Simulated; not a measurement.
# Timings for AlSiNH5F3: r²SCAN, CCSD(T) and more

AlSiNH5F3 (SMILES [NH3+][SiH2][Al-]([F])([F])[F]) has 11 atoms, and is taken here as neutral and with spin multiplicity 1. A run at the CCSD(T)/def2-SVP level (117 basis functions) needed 11 s, on 2 threads of an Intel Xeon at 2.6 GHz (Ice Lake). Every run below took under a minute.

Neighbour distances include: Al–Si 2.49 Å, Al–F 1.67 to 1.73 Å, Si–N 1.95 Å, Si–H 1.50 Å. Single points, computed with an electronic-structure code. Each one ran with 2 threads of an Intel Xeon at 2.6 GHz (Ice Lake).
- MP2 (def2-TZVPP, 278 functions; 14 frozen orbitals): 6.9 s; energy −888.15392 hartree, correlation energy −1.18884 hartree
- CCSD(T) (def2-SVP, 117 functions; 14 frozen orbitals): 11 s; energy −887.28849 hartree, correlation energy −0.96264 hartree

No ratio is drawn from the two times, since the runs differ in settings.

Another geometry was used too. Neighbour distances include: Al–Si 2.44 Å, Al–F 1.66 to 1.69 Å, Si–N 2.01 Å, Si–H 1.48 Å. Single point, computed with an electronic-structure code. Settings: def2-SVP (117 functions); no search from other starts. r²SCAN-D4 took 1.9 s on 2 threads of an Intel Xeon at 2.6 GHz (Ice Lake). Result: energy −888.79673 hartree, HOMO–LUMO gap 5.17 eV.

The CCSD(T)/def2-SVP run was launched with `dft run input.yaml --threads 2 --pin off --max-ram 5220MiB --events-out events.jsonl --progress --plain --runs-dir runs`.

Each time is the wall time of a single run on a host shared with other jobs, which makes it rough. The times of the program are those of a development build of December 2026. Unless noted, its times include a search for a lower state from other starts. The results hold for the settings shown, and need not be converged.
